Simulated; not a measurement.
# Timings for BSi6: PBE, CCSD(T) and more

BSi6 has 7 atoms, and is taken here as neutral and with spin multiplicity 2. A run at the CCSD(T)/def2-SVP level (122 basis functions) finished in 20 s, on 4 threads of an Arm Neoverse V1, building on an earlier run. Every run below took under a minute.

Neighbour distances: Si–Si 2.28 to 2.64 Å, B–Si 1.90 to 2.01 Å. Single points, computed with an electronic-structure code. Settings: unrestricted; no search from other starts; started from an earlier run. Hardware for each run: 4 threads of an Arm Neoverse V1.

| Method | Basis | Energy (hartree) | Correlation energy (hartree) | Dipole (D) | Wall time | Notes |
| --- | --- | --- | --- | --- | --- | --- |
| PBE-D4 | def2-TZVP (253 functions) | −1760.87964 | – | 1.01 | 8.5 s | also forces |
| B97M-V | def2-TZVP (253 functions) | −1761.34029 | – | – | 27 s |  |
| r²SCAN-D4 | def2-TZVP (253 functions) | −1761.58921 | – | – | 21 s |  |
| BHLYP-D4 | def2-TZVP (253 functions) | −1761.71409 | – | – | 23 s |  |
| PBE0-D4 | def2-TZVP (253 functions) | −1761.01051 | – | – | 26 s |  |
| CCSD(T) | def2-SVP (122 functions) | −1758.21749 | −0.71119 | – | 20 s | 31 frozen orbitals |

No ratio to PBE-D4/def2-TZVP is drawn for the higher levels, since the runs differ in settings.

The CCSD(T)/def2-SVP run was launched with `dft run in.yaml --threads 4 --pin off --events-out ev --progress --plain --max-ram 4787MiB`.

Each time is the wall time of a single run on a shared host, where other jobs can slow it. The program was a development build of December 2026, and later builds may differ in speed. The results hold for the settings shown, and need not be converged.
